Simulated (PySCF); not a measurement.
# What BLYP and ωB97X cost for C15H15Lu

C15H15Lu has 31 atoms, and is taken here as neutral and with spin multiplicity 1. A run at the ωB97X level (318 basis functions) finished in 58 s in PySCF, on 8 threads of an Arm Neoverse V1, building on an earlier run. Every run below took under a minute.

Neighbour distances: Lu–C 2.64 to 2.71 Å, C–C 1.42 Å, C–H 1.09 Å. Single points with forces, computed with PySCF 2.14.0. Settings: Lu lcecp-1-SVP with ECP60, C def2-SVP, H def2-SVP (318 functions); density fitting; 14 f electrons in the core, outside the multiplicity; started from an earlier run. Each run used 8 threads of an Arm Neoverse V1.

| Method | Energy (hartree) | HOMO–LUMO gap (eV) | Wall time |
| --- | --- | --- | --- |
| BLYP | −619.92547 | 2.45 | 35 s |
| BP86 | −620.31391 | 2.53 | 39 s |
| ωB97X | −620.13017 | 8.13 | 58 s |

No ratio to BLYP is drawn for ωB97X, because of a start from an earlier run.

The ωB97X run was launched with `OMP_NUM_THREADS=8 python run.py`.

Each time is the wall time of a single run on a host shared with other jobs, which makes it rough. Results belong to these settings; their convergence is not shown here.
